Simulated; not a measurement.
# How long does r²SCAN0 take for CH5AlBN?

CH5AlBN has 9 atoms, and is taken here with a charge of −1 and with spin multiplicity 2. A run at the r²SCAN0-D4/aug-cc-pVTZ level (303 basis functions) needed 55 s, on 2 threads of an Arm Neoverse V2.

Neighbour distances include: Al–N 1.76 Å, Al–C 1.90 Å, C–N 1.53 Å, B–N 1.39 Å. Single points, computed with an electronic-structure code. Settings: unrestricted. Each run used 2 threads of an Arm Neoverse V2.
- revPBE (x2c-TZVPPall, 205 functions; scalar-relativistic): 5.5 s; energy −363.57777 hartree
- r²SCAN0-D4 (aug-cc-pVTZ, 303 functions): 55 s; energy −363.06171 hartree

No cost ratio is given, since the runs differ in settings.

The r²SCAN0-D4/aug-cc-pVTZ run was launched with `dft run in.yaml --threads 2 --pin off --events-out ev --progress --plain --max-ram 4352MiB`.

Each time is the wall time of a single run on a host shared with other jobs, which makes it rough. The program was a development build of December 2026, and later builds may differ in speed. Unless noted, its times include a search for a lower state from other starts. The results hold for the settings shown, and need not be converged.
